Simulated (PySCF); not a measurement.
# PmN4H8 at 2 levels of theory: results, times and hardware

PmN4H8 has 13 atoms, and is taken here with a charge of −1 and with spin multiplicity 1. A run at the r²SCAN level (129 basis functions) finished in 18 s in PySCF, on 2 threads of an Arm Neoverse V2, building on an earlier run. Every run below took under a minute.

Neighbour distances: Pm–N 2.32 Å, N–H 1.02 Å. Single points with forces, computed with PySCF 2.14.0. Settings: Pm lcecp-1-SVP with ECP50, N def2-SVP, H def2-SVP (129 functions); density fitting; 4 f electrons in the core, outside the multiplicity; started from an earlier run. Hardware for each run: 2 threads of an Arm Neoverse V2.
- TPSS: 18 s; energy −257.93129 hartree, HOMO–LUMO gap 3.15 eV
- r²SCAN: 18 s; energy −257.78353 hartree, HOMO–LUMO gap 3.70 eV

No cost ratio is given, because of a start from an earlier run. The highest filled level lies above zero in at least one run, where the extra charge is then held only by the finite basis.

The r²SCAN run was launched with `OMP_NUM_THREADS=2 python run.py`.

Times are wall-clock times, each measured once on a shared host, where other jobs can slow it. Results belong to these settings; their convergence is not shown here.
